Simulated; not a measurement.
# How long does r²SCAN take for Al2SiH5OF?

Al2SiH5OF has 10 atoms, and is taken here as neutral and with spin multiplicity 1. A run at the r²SCAN-D4/def2-SVP level (107 basis functions) finished in 1.3 s, on 2 threads of an Intel Xeon Platinum 8488C (Sapphire Rapids). Every run below took under ten seconds.

Neighbour distances include: Al–Si 2.45 Å, Al–F 1.65 Å, Al–O 1.67 to 1.75 Å, Si–H 1.49 Å. Single points, computed with an electronic-structure code. Each one ran with 2 threads of an Intel Xeon Platinum 8488C (Sapphire Rapids).
- r²SCAN-D4 (def2-SVP, 107 functions; no search from other starts): 1.3 s; energy −951.99482 hartree, HOMO–LUMO gap 3.49 eV
- HF (STO-3G, 42 functions): 0.20 s; energy −938.47927 hartree

No ratio is drawn from the two times, since the runs differ in settings.

The r²SCAN-D4/def2-SVP run was launched with `dft run input.yaml --threads 2 --pin off --max-ram 4350MiB --events-out events.jsonl --progress --plain --runs-dir runs`.

Times are wall-clock times, each measured once on a host shared with other jobs, which makes it rough. The program was a development build of December 2026, and later builds may differ in speed. Unless noted, its times include a search for a lower state from other starts. The results hold for the settings shown, and need not be converged.
